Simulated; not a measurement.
What PBE and PBE0 cost for C2H5Cl3NNb

C2H5Cl3NNb has 12 atoms, and is taken here with a charge of −1 and with spin multiplicity 2. A run at the PBE0-D4/def2-TZVPD level (334 basis functions) took 67 s, on 4 threads of an Arm Neoverse V2.

Neighbour distances include: Nb–Cl 2.31 Å, Nb–N 1.73 Å, C–N 1.43 Å, C–C 1.53 Å. Single points, computed with an electronic-structure code. Settings: def2-TZVPD (334 functions); unrestricted; no search from other starts; core potential. Hardware for each run: 4 threads of an Arm Neoverse V2.

Method     Energy (hartree)  Wall time  Notes
PBE-D4     −1571.24481       25 s       started from an earlier run
r²SCAN-D4  −1571.81267       58 s       started from an earlier run
PBE0-D4    −1571.32860       67 s

No ratio to PBE-D4 is drawn for r²SCAN-D4 or PBE0-D4, because of different settings or a start from an earlier run. The highest filled level lies above zero in at least one run, where the extra charge is then held only by the finite basis.

The PBE0-D4 run was launched with:
    dft run in.yaml --threads 4 --pin off --events-out ev --progress --plain --max-ram 8704MiB

Each time is the wall time of a single run on a host shared with other jobs, which makes it rough. The times of the program are those of a development build of December 2026. Results belong to these settings; their convergence is not shown here.
